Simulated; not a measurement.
# Si32C31P: results and run times by method

The system is a supercell of composition Si32C31P. A run at the HSE06 level (64 atoms, 1×1×1 shifted k mesh) finished in 35 s, on one NVIDIA H100 GPU and 4 threads of an AMD EPYC 7R13 (Zen 3). Every run below took under a minute.

Cell: 64 atoms, edges of 8.714 Å, angles of 90°, 10.34 Å³ per atom. Single points with forces, populations and analysis of states, run with an electronic-structure code. Settings: a 1×1×1 shifted k mesh; spin-polarised; symmetry off. Each run used one NVIDIA H100 GPU and 4 threads of an AMD EPYC 7R13 (Zen 3).

| Method | Basis | Gap (eV) | Largest force (eV/Å) | Net moment (μB) | Wall time |
| --- | --- | --- | --- | --- | --- |
| r²SCAN | PAW, 500 eV | 0.26 | 0.132 | 1.00 | 13 s |
| HSE06 | PAW, 420 eV | – | 0.067 | – | 35 s |

No ratio is drawn from the two times, since the runs differ in settings. At one k point in this cell, the results of HSE06 may be off.

The HSE06 run was launched with `dft run in.yaml --threads 4 --pin off --max-ram 61750MiB --runs-dir r --events-out ev --progress --plain --backend cuda --devices 0, --max-vram 37GiB`.

Each time is the wall time of a single run on a host shared with other jobs, which makes it rough. Other jobs may have used the GPU too. The program was a development build of December 2026, and later builds may differ in speed. With spin, its times can include a search for a lower state. Gaps lie between the cell's highest filled and lowest empty level on the k mesh. The 1×1×1 mesh is coarse, and a denser one would cost more. Results belong to these settings; their convergence is not shown here.
